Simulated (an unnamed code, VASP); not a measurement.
# Timings for CsLiMoO4: PBE, HSE06 and more

The system is a crystal of composition CsLiMoO4. A run at the HSE06 level (7 atoms, 4×4×4 k mesh) took 82 s in the unnamed code, on 4 threads of an Arm Neoverse V1.

Cell: 7 atoms, space group F-43m, edges of 5.950 Å, angles of 60°, 21.28 Å³ per atom. Single points with forces and stress, computed with the unnamed code. Settings: no spin polarisation.

| Method | Basis | k mesh | Gap (eV) | Pressure (GPa) | Largest force (eV/Å) | Wall time | Hardware | Notes |
| --- | --- | --- | --- | --- | --- | --- | --- | --- |
| PBE | PAW, 420 eV | 6×6×6 | 4.50 | 2.1 | 0.385 | 5.8 s | 4 threads, Arm Neoverse V1 | also bands on a path |
| r²SCAN | PAW, 500 eV | 4×4×4 | 4.91 | 0.0 | 0.001 | 4.2 s | 2 threads, Arm Neoverse V2 |  |
| HSE06 | PAW, 420 eV | 4×4×4 | 5.98 | −1.1 | 0.679 | 82 s | 4 threads, Arm Neoverse V1 | also bands on a path |
| PBE0 | PAW, 420 eV | 4×4×4 | 6.76 | −1.1 | 0.680 | 81 s | 4 threads, Arm Neoverse V1 | also bands on a path |

No ratio to PBE is drawn for r²SCAN, HSE06 or PBE0, since the runs differ in hardware or settings.

Starting cell: 7 atoms, space group F-43m, edges of 5.934 Å, angles of 60°, 21.11 Å³ per atom. Relaxations of cell and atoms, computed with VASP 6.6.1. Settings: a 6×6×6 k mesh; no spin polarisation. Hardware for each run: 1 MPI rank on an Intel Xeon.

| Method | Basis | Relaxed volume (Å³/atom) | Gap (eV) |
| --- | --- | --- | --- |
| PBEsol | PAW (Cs_sv, Li_sv, Mo_sv, O), 750 eV | 21.21 | 4.45 |
| r²SCAN | PAW (Cs_sv, Li_sv, Mo_sv, O), 830 eV | 21.24 | 4.87 |

r²SCAN includes a first relaxation with PBE.

The HSE06 run was launched with `dft run input.yaml --threads 4 --pin off --max-ram 5529MiB --backend cpu --events-out ev --progress --plain --runs-dir out`.

Each time is the wall time of a single run on a shared host, where other jobs can slow it. The times of the unnamed code are those of a development build of December 2026. Gaps are read on the k mesh, which can miss the band edges. The results hold for the settings shown, and need not be converged.
